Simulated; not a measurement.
# The cost of calculations on C6H9ClGe

C6H9ClGe has 17 atoms, and is taken here with a charge of −1 and with spin multiplicity 2. A run at the PBE0-D4/def2-SVP level (179 basis functions) needed 28 s, on 4 threads of an Intel Xeon at 2.5 GHz. Every run below took under a minute.

Neighbour distances: Ge–Cl 2.20 Å, Ge–C 1.95 Å, C–C 1.34 Å, C–H 1.10 Å. Single points, run with an electronic-structure code. Settings: def2-SVP (179 functions); unrestricted; no search from other starts. Hardware for each run: 4 threads of an Intel Xeon at 2.5 GHz.

| Method | Energy (hartree) | Wall time | Notes |
| --- | --- | --- | --- |
| PBE-D4 | −2769.81713 | 10 s | started from an earlier run |
| PBE0-D4 | −2769.93289 | 28 s |  |
| r²SCAN0-D4 | −2770.39640 | 35 s | started from an earlier run |

No ratio to PBE-D4 is drawn for PBE0-D4 or r²SCAN0-D4, because of different settings or a start from an earlier run. The highest filled level lies above zero in at least one run, where the extra charge is then held only by the finite basis.

The PBE0-D4 run was launched with `dft run in.yaml --threads 4 --pin off --events-out ev --progress --plain --max-ram 4787MiB`.

Times are wall-clock times, each measured once on a host shared with other jobs, which makes it rough. The program was a development build of December 2026, and later builds may differ in speed. Results belong to these settings; their convergence is not shown here.
